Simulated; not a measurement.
# How long does CCSD(T) take for C2H6AlN?

C2H6AlN (SMILES C[N]1[CH2][AlH]1) has 10 atoms, and is taken here as neutral and with spin multiplicity 1. A run at the CCSD(T)/def2-TZVPP level (219 basis functions) needed 74 s, on 2 threads of an Arm Neoverse V2.

Neighbour distances include: Al–N 1.72 Å, Al–C 1.92 Å, C–N 1.42 to 1.50 Å, Al–H 1.57 Å. Single points, computed with an electronic-structure code. Each run used 2 threads of an Arm Neoverse V2.

| Method | Basis | Energy (hartree) | Correlation energy (hartree) | HOMO–LUMO gap (eV) | Dipole (D) | Wall time | Notes |
| --- | --- | --- | --- | --- | --- | --- | --- |
| LDA | def2-TZVPP (219 functions) | −374.75612 | – | 3.31 | – | 1.3 s |  |
| revPBE-D4 | def2-TZVPP (219 functions) | −376.93707 | – | 3.41 | – | 2.5 s |  |
| B97M-V | def2-TZVPP (219 functions) | −376.94500 | – | 3.76 | – | 12 s |  |
| r²SCAN-D4 | def2-TZVPP (219 functions) | −376.90097 | – | 3.87 | 0.88 | 5.5 s | also forces |
| HSE06-D4 | def2-TZVPP (219 functions) | −376.72136 | – | 4.52 | – | 3.4 s |  |
| PBE0-D4 | def2-TZVPP (219 functions) | −376.73549 | – | 5.28 | – | 2.9 s |  |
| ωB97X-V | def2-TZVPP (219 functions) | −376.92628 | – | 9.45 | – | 9.0 s |  |
| B2PLYP | def2-TZVPP (219 functions) | −376.77212 | – | – | – | 6.0 s | 8 frozen orbitals |
| MP2 | def2-QZVPP (421 functions) | −376.28063 | −0.67564 | – | – | 21 s | 8 frozen orbitals |
| RPA@PBE | def2-TZVPP (219 functions) | −376.60926 | −1.06370 | – | – | 6.5 s | 8 frozen orbitals |
| CCSD(T) | def2-TZVPP (219 functions) | −376.28692 | −0.69557 | – | – | 74 s | 8 frozen orbitals |

On like hardware and at like settings, B2PLYP/def2-TZVPP took about 4.6 times as long as LDA/def2-TZVPP, RPA@PBE/def2-TZVPP about 5.0 times and CCSD(T)/def2-TZVPP about 57 times. No ratio to LDA/def2-TZVPP is drawn for r²SCAN-D4/def2-TZVPP or MP2/def2-QZVPP, since the runs differ in settings.

The CCSD(T)/def2-TZVPP run was launched with `dft run in.yaml --threads 2 --pin off --events-out ev --progress --plain --max-ram 4352MiB`.

Each time is the wall time of a single run on a shared host, where other jobs can slow it. The program was a development build of December 2026, and later builds may differ in speed. Unless noted, its times include a search for a lower state from other starts. Results belong to these settings; their convergence is not shown here.
